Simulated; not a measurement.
# C6H8N: results and run times by method

C6H8N (SMILES Cc1ccc[nH+]c1) has 15 atoms, and is taken here with a charge of +1 and with spin multiplicity 1. A run at the CCSD(T)/def2-SVP level (138 basis functions) finished in 20 s, on 4 threads of an Arm Neoverse V2. Every run below took under a minute.

Neighbour distances: C–N 1.35 Å, C–C 1.39 to 1.50 Å, N–H 1.02 Å, C–H 1.09 to 1.10 Å. Single points, computed with an electronic-structure code. Each run used 4 threads of an Arm Neoverse V2.
- MP2 (def2-TZVPP, 329 functions; 7 frozen orbitals): 7.2 s; energy −287.36159 hartree, correlation energy −1.14792 hartree
- CCSD(T) (def2-SVP, 138 functions; 7 frozen orbitals): 20 s; energy −286.93936 hartree, correlation energy −1.03856 hartree

No ratio is drawn from the two times, since the runs differ in settings.

Another geometry was used too. Neighbour distances: C–N 1.34 Å, C–C 1.38 to 1.48 Å, N–H 1.02 Å, C–H 1.08 to 1.09 Å. Single point, computed with an electronic-structure code. Settings: def2-SVP (138 functions); no search from other starts. r²SCAN-D4 took 1.6 s on 4 threads of an Arm Neoverse V2. Result: energy −287.59585 hartree.

The CCSD(T)/def2-SVP run was launched with `dft run input.yaml --threads 4 --pin off --max-ram 7830MiB --events-out events.jsonl --progress --plain --runs-dir runs`.

Times are wall-clock times, each measured once on a shared host, where other jobs can slow it. The times of the program are those of a development build of December 2026. Unless noted, its times include a search for a lower state from other starts. The results hold for the settings shown, and need not be converged.
